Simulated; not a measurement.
# Hf3Te2 at 4 levels of theory: results, times and hardware

The system is a crystal of composition Hf3Te2. A run at the HSE06-D3(BJ) level (5 atoms, 6×6×6 k mesh) took 4.7 min, on 4 threads of an Arm Neoverse V1. Every run below took under ten minutes.

Starting cell: 5 atoms, space group I4/mmm, edges of 9.714 Å, angles of 158.1°, 158.1° and 31.1°, 25.40 Å³ per atom. Relaxations of cell and atoms, computed with an electronic-structure code. Settings: a 14×14×14 k mesh; no spin polarisation.

| Method | Basis | Relaxed volume (Å³/atom) | Gap (eV) | Wall time | Hardware | Notes |
| --- | --- | --- | --- | --- | --- | --- |
| PBE-D3(BJ) | PAW, 520 eV | 23.67 | none | 7.0 min | 4 threads, Arm Neoverse V1 |  |
| r²SCAN | PAW, 500 eV | 25.67 | none | 3.0 min | 4 threads, Intel Xeon 6975P-C (Granite Rapids) | also fields on a grid |

No ratio is drawn from the two times, since the runs differ in hardware and settings.

Another cell: 5 atoms, space group I4/mmm, edges of 9.626 Å, angles of 157.8°, 157.8° and 31.6°, 25.40 Å³ per atom. Single points with forces, stress, populations and fields on a grid, run with an electronic-structure code. Settings: plane waves to 420 eV with PAW; a 6×6×6 k mesh; no spin polarisation. Each run used 4 threads of an Arm Neoverse V1.

| Method | Gap (eV) | Pressure (GPa) | Largest force (eV/Å) | Wall time | Notes |
| --- | --- | --- | --- | --- | --- |
| PBE | none | 0.6 | 0.026 | 7.7 s |  |
| HSE06-D3(BJ) | none | −5.1 | 0.252 | 4.7 min | also DOS |

No ratio is drawn from the two times, since the runs differ in settings.

The HSE06-D3(BJ) run was launched with `dft run input.yaml --threads 4 --pin off --max-ram 8192MiB --backend cpu --events-out ev --progress --plain --runs-dir out`.

Times are wall-clock times, each measured once on a shared host, where other jobs can slow it. The program was a development build of December 2026, and later builds may differ in speed. Results belong to these settings; their convergence is not shown here.
